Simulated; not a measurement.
# What PBE and PBE0 cost for Cu3Se

Cu3Se has 4 atoms, and is taken here as neutral and with spin multiplicity 2. A run at the PBE0-D4/def2-TZVP level (183 basis functions) finished in 10 s, on 4 threads of an Arm Neoverse V2. Every run below took under a minute.

Neighbour distances: Cu–Se 2.27 Å, Cu–Cu 2.49 Å. Single points, run with an electronic-structure code. Settings: def2-TZVP (183 functions); unrestricted; no search from other starts. Hardware for each run: 4 threads of an Arm Neoverse V2.

| Method | Energy (hartree) | Wall time | Notes |
| --- | --- | --- | --- |
| PBE-D4 | −7322.14451 | 6.0 s | started from an earlier run |
| r²SCAN-D4 | −7323.16729 | 14 s | started from an earlier run |
| PBE0-D4 | −7322.19481 | 10 s |  |

No ratio to PBE-D4 is drawn for r²SCAN-D4 or PBE0-D4, because of different settings or a start from an earlier run.

The PBE0-D4 run was launched with `dft run in.yaml --threads 4 --pin off --events-out ev --progress --plain --max-ram 4787MiB`.

Each time is the wall time of a single run on a host shared with other jobs, which makes it rough. The times of the program are those of a development build of December 2026. Results belong to these settings; their convergence is not shown here.
